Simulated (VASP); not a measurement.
What PBE and r²SCAN cost for USe2

The system is a crystal of composition USe2. A run at the r²SCAN level (3 atoms, 10×10×4 k mesh) needed 9.9 min in VASP, with 4 MPI ranks on an Intel Xeon Platinum 8559C (Emerald Rapids).

Cell: 3 atoms, space group P-3m1, edges of 4.111, 4.111 and 7.417 Å, angles of 90°, 90° and 120°, 36.18 Å³ per atom. Single points with forces, stress and fields on a grid, run with VASP 6.6.1. Settings: a 10×10×4 k mesh.

Method  Basis                Gap (eV)  Pressure (GPa)  Largest force (eV/Å)  Net moment (μB)  Wall time  Hardware                                                 Notes
PBE     PAW (Se, U), 500 eV  none      −1.0            0.126                 –                1.9 min    1 MPI rank, Intel Xeon Platinum 8259CL (Cascade Lake)    no spin polarisation
r²SCAN  PAW (Se, U), 800 eV  none      0.5             0.128                 2.00             9.9 min    4 MPI ranks, Intel Xeon Platinum 8559C (Emerald Rapids)  spin-polarised; also populations

No cost ratio is given, since the runs differ in hardware and settings. The time of r²SCAN includes a first step with PBE, which took 2.6 min.

Each step of the r²SCAN run was launched with:
    mpirun -np 4 vasp_std > vasp.out

Times are wall-clock times, each measured once on a host shared with other jobs, which makes it rough. Some runs may not have reached the lowest state. The results hold for the settings shown, and need not be converged.
